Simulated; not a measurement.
# The cost of calculations on CH3BClISi

CH3BClISi (SMILES BC=[Si](Cl)I) has 8 atoms, and is taken here as neutral and with spin multiplicity 1. A run at the r²SCAN-D4/def2-SVP level (105 basis functions) needed 3.3 s, on 2 threads of an Arm Neoverse N1. Every run below took under ten seconds.

Neighbour distances include: Si–I 2.45 Å, Si–Cl 2.00 Å, Si–C 1.78 Å, B–C 1.51 Å. Single points, run with an electronic-structure code. Each one ran with 2 threads of an Arm Neoverse N1.
- r²SCAN-D4 (def2-SVP, 105 functions; no search from other starts; core potential): 3.3 s; energy −1111.91988 hartree
- HF (STO-3G, 58 functions): 0.91 s; energy −7654.40974 hartree

No cost ratio is given, since the runs differ in settings.

The r²SCAN-D4/def2-SVP run was launched with `dft run input.yaml --threads 2 --pin off --max-ram 4350MiB --events-out events.jsonl --progress --plain --runs-dir runs`.

Each time is the wall time of a single run on a host shared with other jobs, which makes it rough. The times of the program are those of a development build of December 2026. Unless noted, its times include a search for a lower state from other starts. The results hold for the settings shown, and need not be converged.
